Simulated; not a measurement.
CH10AlN3: results and run times by method

CH10AlN3 has 15 atoms, and is taken here as neutral and with spin multiplicity 1. A geometry optimisation at the B3LYP/def2-SVP level (124 basis functions) finished in 2.6 min, on 4 threads of an Arm Neoverse N1. Every run below took under five minutes.

Neighbour distances at the start include: Al–N 1.78 to 1.79 Å, C–N 1.45 Å, Al–H 1.54 Å, N–H 1.01 to 1.02 Å. No bond of normal length joins AlN2H5 and CH5N, which come within 1.93 Å. Geometry optimisation, computed with an electronic-structure code. Settings: def2-SVP (124 functions); unrestricted. B3LYP took 2.6 min on 4 threads of an Arm Neoverse N1. Result: energy −450.68968 hartree, dipole 3.61 D.

Neighbour distances at the start include: Al–N 1.79 Å, C–N 1.47 Å, Al–H 1.54 Å, N–H 1.02 to 1.03 Å. No bond of normal length joins AlN2H5 and CH5N, which come within 1.93 Å. Geometry optimisation, run with an electronic-structure code. Settings: def2-SVP (124 functions); unrestricted. BLYP took 85 s on 4 threads of an Arm Neoverse N1. Result: energy −450.55763 hartree, dipole 3.37 D.

The B3LYP run was launched with:
    dft run input.yaml --threads 4 --pin off --max-ram 5120MiB --backend cpu --events-out ev --progress --plain --runs-dir out

Each time is the wall time of a single run on a host shared with other jobs, which makes it rough. The program was a development build of December 2026, and later builds may differ in speed. Unless noted, its times include a search for a lower state from other starts. Results belong to these settings; their convergence is not shown here.
